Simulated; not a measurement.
# SnSiH5O at 8 levels of theory: results, times and hardware

SnSiH5O has 8 atoms, and is taken here with a charge of +1 and with spin multiplicity 1. A run at the MP2/def2-TZVP level (148 basis functions) needed 3.9 s, on 1 thread of an Arm Neoverse V1.

Neighbour distances: Sn–O 1.90 Å, Si–O 1.73 Å, Sn–H 1.69 to 1.70 Å, Si–H 1.48 to 1.49 Å. Single points, run with an electronic-structure code. Settings: def2-TZVP (148 functions); core potential. Each run used 1 thread of an Arm Neoverse V1.

| Method | Energy (hartree) | Correlation energy (hartree) | Wall time | Notes |
| --- | --- | --- | --- | --- |
| PBE | −581.55174 | – | 3.6 s |  |
| SVWN5 | −579.72374 | – | 2.0 s |  |
| r²SCAN | −581.80741 | – | 6.9 s |  |
| HF | −579.86383 | – | 1.5 s |  |
| B3LYP | −581.89527 | – | 4.8 s |  |
| PBE0-D4 | −581.59354 | – | 3.9 s |  |
| ωB97M-V | −581.68841 | – | 17 s |  |
| MP2 | −580.51377 | −0.64993 | 3.9 s | 10 frozen orbitals |

With matching settings and hardware, r²SCAN took about 1.9 times as long as PBE, ωB97M-V about 4.8 times and MP2 about 1.1 times.

The MP2 run was launched with `dft run run.yaml --threads 1 --pin off --max-ram 3480MiB --events-out events.jsonl --progress --plain --runs-dir runs`.

Each time is the wall time of a single run on a host shared with other jobs, which makes it rough. The times of the program are those of a development build of December 2026. Unless noted, its times include a search for a lower state from other starts. Results belong to these settings; their convergence is not shown here.
